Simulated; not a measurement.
Si3H7OCl at 2 levels of theory: results, times and hardware

Si3H7OCl has 12 atoms, and is taken here with a charge of +1 and with spin multiplicity 2. A run at the B2PLYP/aug-pcseg-2 level (407 basis functions) needed 29 s, on 4 threads of an AMD EPYC 7B13 (Zen 3).

Neighbour distances: Si–Cl 2.06 Å, Si–Si 2.34 Å, Si–O 1.63 to 1.64 Å, Si–H 1.48 to 1.49 Å. Single point, computed with an electronic-structure code. Settings: aug-pcseg-2 (407 functions); unrestricted; density fitting; scalar-relativistic. B2PLYP (21 frozen orbitals) took 29 s on 4 threads of an AMD EPYC 7B13 (Zen 3). Result: energy −1410.39052 hartree.

Another geometry was used too. Neighbour distances: Si–Cl 2.09 Å, Si–Si 2.27 Å, Si–O 1.63 to 1.65 Å, Si–H 1.43 to 1.58 Å. The geometry need not be a minimum. Single point with forces, computed with an electronic-structure code. Settings: cc-pVDZ (121 functions); unrestricted; density fitting; scalar-relativistic. B2GP-PLYP (21 frozen orbitals) took 12 s on 4 threads of an AMD EPYC 7B13 (Zen 3). Result: energy −1409.95650 hartree.

The B2PLYP/aug-pcseg-2 run was launched with:
    dft run in.yaml --threads 4 --pin off --events-out ev --progress --plain --max-ram 10444MiB

Each time is the wall time of a single run on a shared host, where other jobs can slow it. The program was a development build of December 2026, and later builds may differ in speed. Unless noted, its times include a search for a lower state from other starts. Results belong to these settings; their convergence is not shown here.
